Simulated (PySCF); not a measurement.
# The cost of calculations on C3H7NSSi

C3H7NSSi (SMILES C=CC=N[SiH2]S) has 13 atoms, and is taken here as neutral and with spin multiplicity 1. An NMR calculation at the B3LYP/pcSseg-1 level (151 basis functions) needed 13 s in PySCF, on 1 thread of an Arm Neoverse V1.

Neighbour distances include: Si–S 2.14 Å, Si–N 1.73 Å, C–N 1.27 Å, C–C 1.34 to 1.47 Å. NMR calculations, run with PySCF 2.14.0 (with in-house routines). Settings: pcSseg-1 (151 functions); density fitting. Each one ran with 1 thread of an Arm Neoverse V1.
- LDA: 17 s; mean C shielding 22.2 ppm, mean H shielding 25.00 ppm, HOMO–LUMO gap 2.84 eV
- PBE: 21 s; mean C shielding 28.9 ppm, mean H shielding 25.56 ppm, HOMO–LUMO gap 2.95 eV
- B3LYP: 13 s; mean C shielding 26.1 ppm, mean H shielding 25.89 ppm, HOMO–LUMO gap 4.87 eV
- PBE0: 13 s; mean C shielding 31.1 ppm, mean H shielding 25.65 ppm, HOMO–LUMO gap 5.30 eV
- ωB97X-D: 18 s; mean C shielding 30.3 ppm, mean H shielding 25.81 ppm, HOMO–LUMO gap 8.95 eV

At the same numerical settings on the same kind of machine, PBE0 took about 0.65 times as long as PBE. A ratio under one can come from fewer iterations or a quieter host.

Times are wall-clock times, each measured once on a host shared with other jobs, which makes it rough. Results belong to these settings; their convergence is not shown here.
